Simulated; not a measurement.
# Timings for ScAu: PBE, r²SCAN and more

The system is a crystal of composition ScAu. A relaxation of cell and atoms at the r²SCAN level (2 atoms, 16×16×16 k mesh) finished in 21 s, on 1 thread of an AMD EPYC 9R45 (Zen 5). Every run below took under a minute.

Starting cell: 2 atoms, space group Pm-3m, edges of 3.390 Å, angles of 90°, 19.49 Å³ per atom. Relaxations of cell and atoms, computed with an electronic-structure code. Settings: no spin polarisation.
- LDA (all-electron LAPW; 10×10×10 mesh): 51 s on 1 thread of an Intel Xeon Platinum 8488C (Sapphire Rapids); relaxed volume 18.33 Å³/atom, no gap
- PBE (plane waves to 420 eV with PAW; 16×16×16 mesh): 15 s on 1 thread of an Intel Xeon 6975P-C (Granite Rapids); relaxed volume 19.77 Å³/atom, no gap
- r²SCAN (plane waves to 500 eV with PAW; 16×16×16 mesh): 21 s on 1 thread of an AMD EPYC 9R45 (Zen 5); relaxed volume 19.39 Å³/atom, no gap

No ratio to PBE is drawn for r²SCAN, since the runs differ in hardware and settings.

The r²SCAN run was launched with `dft run input.yaml --threads 1 --pin off --max-ram 2560MiB --backend cpu --events-out ev --progress --plain --runs-dir out`.

Each time is the wall time of a single run on a host shared with other jobs, which makes it rough. The times of the program are those of a development build of December 2026. Results belong to these settings; their convergence is not shown here.
